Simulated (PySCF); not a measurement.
# Timings for VN4H7: BP86, PBE0 and more

VN4H7 (SMILES [NH]=[V]([NH2])([NH2])[NH2]) has 12 atoms, and is taken here as neutral and with spin multiplicity 1. A run at the PBE0/def2-SVP level (122 basis functions) took 2.3 min in PySCF, on 1 thread of an Intel Xeon at 2.5 GHz (Skylake/Cascade Lake). Every run below took under five minutes.

Neighbour distances: V–N 1.59 to 1.77 Å, N–H 1.01 to 1.02 Å. Single points with forces, run with PySCF 2.14.0. Each one ran with 1 thread of an Intel Xeon at 2.5 GHz (Skylake/Cascade Lake).

| Method | Basis | Energy (hartree) | Correlation energy (hartree) | HOMO–LUMO gap (eV) | Dipole (D) | Wall time | Notes |
| --- | --- | --- | --- | --- | --- | --- | --- |
| BP86 | cc-pVDZ (134 functions) | −1167.49628 | – | 3.43 | 1.22 | 4.1 min |  |
| HF | def2-SVP (122 functions) | −1164.35113 | – | 11.18 | 1.01 | 54 s |  |
| B3LYP | 6-31G* (113 functions) | −1167.21657 | – | 5.34 | 1.27 | 2.1 min | Cartesian functions |
| PBE0 | def2-SVP (122 functions) | −1166.51282 | – | 5.75 | 1.10 | 2.3 min |  |
| MP2 | STO-3G (45 functions) | −1152.75499 | −0.45699 | – | – | 9.9 s | 9 frozen orbitals |

At the same numerical settings on the same kind of machine, PBE0/def2-SVP took about 2.5 times as long as HF/def2-SVP. No ratio to HF/def2-SVP is drawn for B3LYP/6-31G* or MP2/STO-3G, since the runs differ in settings.

The PBE0/def2-SVP run was launched with `OMP_NUM_THREADS=1 python calc.py`.

Each time is the wall time of a single run on a shared host, where other jobs can slow it. Results belong to these settings; their convergence is not shown here.
